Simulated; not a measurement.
The cost of calculations on LiSiNH2

LiSiNH2 has 5 atoms, and is taken here as neutral and with spin multiplicity 1. A run at the CCSD(T)/def2-TZVPP level (120 basis functions) took 2.2 s, on 2 threads of an AMD EPYC 9R45 (Zen 5).

Neighbour distances: Si–N 1.72 Å, Li–Si 2.64 Å, N–H 1.01 Å. Single points, computed with an electronic-structure code. Settings: def2-TZVPP (120 functions). Hardware for each run: 2 threads of an AMD EPYC 9R45 (Zen 5).

Method     Energy (hartree)  Correlation energy (hartree)  HOMO–LUMO gap (eV)  Wall time  Notes
PBE-D4     −352.72711        –                             –                   0.50 s
r²SCAN-D4  −352.89154        –                             –                   0.90 s
B3LYP-D4   −352.99560        –                             –                   0.55 s
PBE0-D4    −352.75503        –                             2.38                0.50 s
ωB97M-V    −352.91156        –                             –                   1.5 s
CCSD(T)    −352.38882        −0.40298                      –                   2.2 s      6 frozen orbitals

On like hardware and at like settings, CCSD(T) took about 1.5 times as long as ωB97M-V.

The CCSD(T) run was launched with:
    dft run in.yaml --threads 2 --pin off --events-out ev --progress --plain --max-ram 4352MiB

Each time is the wall time of a single run on a shared host, where other jobs can slow it. The program was a development build of December 2026, and later builds may differ in speed. Unless noted, its times include a search for a lower state from other starts. The results hold for the settings shown, and need not be converged.
